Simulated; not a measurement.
# The cost of calculations on BSi2SbH6

BSi2SbH6 (SMILES [BH2][Sb]=[SiH][SiH3]) has 10 atoms, and is taken here as neutral and with spin multiplicity 1. A run at the r²SCAN-D4/def2-SVP level (106 basis functions) finished in 1.5 s, on 2 threads of an Intel Xeon 6975P-C (Granite Rapids). Every run below took under ten seconds.

Neighbour distances include: Si–Sb 2.43 Å, B–Sb 2.12 Å, Si–Si 2.31 Å, Si–H 1.47 Å. Single points, computed with an electronic-structure code. Each one ran with 2 threads of an Intel Xeon 6975P-C (Granite Rapids).
- r²SCAN-D4 (def2-SVP, 106 functions; no search from other starts; core potential): 1.5 s; energy −847.45083 hartree, HOMO–LUMO gap 2.14 eV
- HF (STO-3G, 56 functions): 0.46 s; energy −6850.39384 hartree

No ratio is drawn from the two times, since the runs differ in settings.

The r²SCAN-D4/def2-SVP run was launched with `dft run input.yaml --threads 2 --pin off --max-ram 4350MiB --events-out events.jsonl --progress --plain --runs-dir runs`.

Each time is the wall time of a single run on a shared host, where other jobs can slow it. The times of the program are those of a development build of December 2026. Unless noted, its times include a search for a lower state from other starts. The results hold for the settings shown, and need not be converged.
